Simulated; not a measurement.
# Timings for MoOBr4: PBE, RPA@PBE and more

MoOBr4 has 6 atoms, and is taken here as neutral and with spin multiplicity 1. A run at the RPA@PBE/def2-TZVP level (263 basis functions) needed 14 s, on 4 threads of an Arm Neoverse V2, building on an earlier run. Every run below took under a minute.

Neighbour distances: Mo–Br 2.47 Å, Mo–O 1.66 Å. Single points, computed with an electronic-structure code. Settings: def2-TZVP (263 functions); no search from other starts; core potential; started from an earlier run. Hardware for each run: 4 threads of an Arm Neoverse V2.

| Method | Energy (hartree) | Correlation energy (hartree) | HOMO–LUMO gap (eV) | Dipole (D) | Wall time | Notes |
| --- | --- | --- | --- | --- | --- | --- |
| PBE-D4 | −10438.75680 | – | 0.80 | – | 4.4 s |  |
| B97M-V | −10438.44310 | – | 1.02 | – | 17 s |  |
| r²SCAN-D4 | −10440.27217 | – | 0.97 | – | 10 s |  |
| PBE0-D4 | −10439.02313 | – | 2.37 | 0.44 | 17 s | also forces |
| ωB97X-V | −10439.25748 | – | 6.31 | – | 24 s |  |
| PBE-QIDH | −10437.68154 | – | – | – | 16 s | 37 frozen orbitals |
| MP2 | −10434.10568 | −1.91851 | – | – | 17 s | 37 frozen orbitals |
| RPA@PBE | −10434.72465 | −2.65880 | – | – | 14 s | 37 frozen orbitals |

No ratio to PBE-D4 is drawn for the higher levels, because of different settings or a start from an earlier run.

The RPA@PBE run was launched with `dft run in.yaml --threads 4 --pin off --events-out ev --progress --plain --max-ram 4787MiB`.

Times are wall-clock times, each measured once on a shared host, where other jobs can slow it. The program was a development build of December 2026, and later builds may differ in speed. Results belong to these settings; their convergence is not shown here.
